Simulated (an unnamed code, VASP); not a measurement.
# BaTl2I4 at 2 levels of theory: results, times and hardware

The system is a crystal of composition BaTl2I4. A relaxation of cell and atoms at the r²SCAN+rVV10 level (7 atoms, 4×4×4 k mesh) needed 63 min in VASP, with 1 MPI rank on an AMD EPYC (Zen 5).

Starting cell: 7 atoms, space group I4/mmm, edges of 7.287 Å, angles of 107.7°, 107.7° and 113°, 42.44 Å³ per atom. Relaxation of cell and atoms, computed with VASP 6.6.1. Settings: plane waves to 550 eV with PAW (Ba_sv, I, Tl_d); a 4×4×4 k mesh; no spin polarisation. r²SCAN+rVV10 took 63 min with 1 MPI rank on an AMD EPYC (Zen 5). Result: relaxed volume 43.99 Å³/atom, gap 1.70 eV.

The time of r²SCAN+rVV10 includes a first relaxation with PBE, which took 15 min.

Starting cell: 7 atoms, space group P1, edges of 7.324, 7.271 and 7.373 Å, angles of 108.7°, 108° and 111.4°, 43.32 Å³ per atom. Relaxation of cell and atoms, computed with the unnamed code. Settings: plane waves to 420 eV with PAW; a 4×4×4 k mesh; no spin polarisation; PBEsol. Result: relaxed volume 39.41 Å³/atom, gap 1.39 eV.

Each step of the r²SCAN+rVV10 run was launched with `mpirun -np 1 vasp_std > vasp.out`.

Each time is the wall time of a single run on a shared host, where other jobs can slow it. Gaps are read on the k mesh, which can miss the band edges. The results hold for the settings shown, and need not be converged.
